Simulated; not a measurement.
# InGaN2: results and run times by method

The system is a crystal of composition InGaN2. A run at the HSE06 level (16 atoms, 4×2×2 k mesh) finished in 1.9 min, on 4 threads of an Intel Xeon Platinum 8375C (Ice Lake). Every run below took under five minutes.

Cell: 16 atoms, space group Cc, edges of 5.431, 6.715 and 6.715 Å, angles of 119.7°, 90.1° and 90.1°, 13.30 Å³ per atom. Single points with bands on a path, computed with an electronic-structure code. Settings: no spin polarisation. Hardware for each run: 4 threads of an Intel Xeon Platinum 8375C (Ice Lake).

| Method | Basis | k mesh | Gap (eV) | Pressure (GPa) | Largest force (eV/Å) | Wall time | Notes |
| --- | --- | --- | --- | --- | --- | --- | --- |
| PBEsol | PAW, 420 eV | 4×2×2 | 0.48 | −0.1 | 0.027 | 4.9 s | also forces and stress |
| r²SCAN | PAW, 500 eV | 8×6×6 | 0.87 | 0.7 | 0.064 | 95 s | also forces, stress and fields on a grid |
| HSE06 | PAW, 420 eV | 4×2×2 | 1.64 | – | – | 1.9 min |  |

No ratio to PBEsol is drawn for r²SCAN or HSE06, since the runs differ in settings. The gap is 1.16 eV wider with HSE06 than with PBEsol.

The HSE06 run was launched with `dft run input.yaml --threads 4 --pin off --max-ram 10240MiB --backend cpu --events-out ev --progress --plain --runs-dir out`.

Times are wall-clock times, each measured once on a shared host, where other jobs can slow it. The program was a development build of December 2026, and later builds may differ in speed. Gaps are read on the k mesh, which can miss the band edges. Results belong to these settings; their convergence is not shown here.
